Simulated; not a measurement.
# The cost of calculations on CAgS2

CAgS2 (SMILES S=C=S.[Ag+]) has 4 atoms, and is taken here with a charge of +1 and with spin multiplicity 1. A run at the CCSD(T)/def2-TZVPPD level (195 basis functions) took 43 s, on 4 threads of an Arm Neoverse N1. Every run below took under a minute.

Neighbour distances: C–S 1.52 to 1.59 Å. No bond of normal length joins Ag and CS2, which come within 3.54 Å. Single points, run with an electronic-structure code. Settings: def2-TZVPPD (195 functions); core potential. Hardware for each run: 4 threads of an Arm Neoverse N1.

| Method | Energy (hartree) | Correlation energy (hartree) | HOMO–LUMO gap (eV) | Wall time | Notes |
| --- | --- | --- | --- | --- | --- |
| PBE-D4 | −980.87490 | – | – | 8.0 s |  |
| r²SCAN-D4 | −981.21214 | – | – | 14 s |  |
| B3LYP-D4 | −981.33317 | – | – | 3.9 s |  |
| PBE0-D4 | −980.91380 | – | 2.55 | 3.7 s |  |
| ωB97M-V | −981.12495 | – | – | 12 s |  |
| CCSD(T) | −980.00652 | −1.15218 | – | 43 s | 11 frozen orbitals |

At the same numerical settings on the same kind of machine, r²SCAN-D4 took about 1.7 times as long as PBE-D4, ωB97M-V about 1.4 times and CCSD(T) about 5.3 times.

The CCSD(T) run was launched with `dft run in.yaml --threads 4 --pin off --events-out ev --progress --plain --max-ram 9574MiB`.

Times are wall-clock times, each measured once on a host shared with other jobs, which makes it rough. The program was a development build of December 2026, and later builds may differ in speed. Unless noted, its times include a search for a lower state from other starts. Results belong to these settings; their convergence is not shown here.
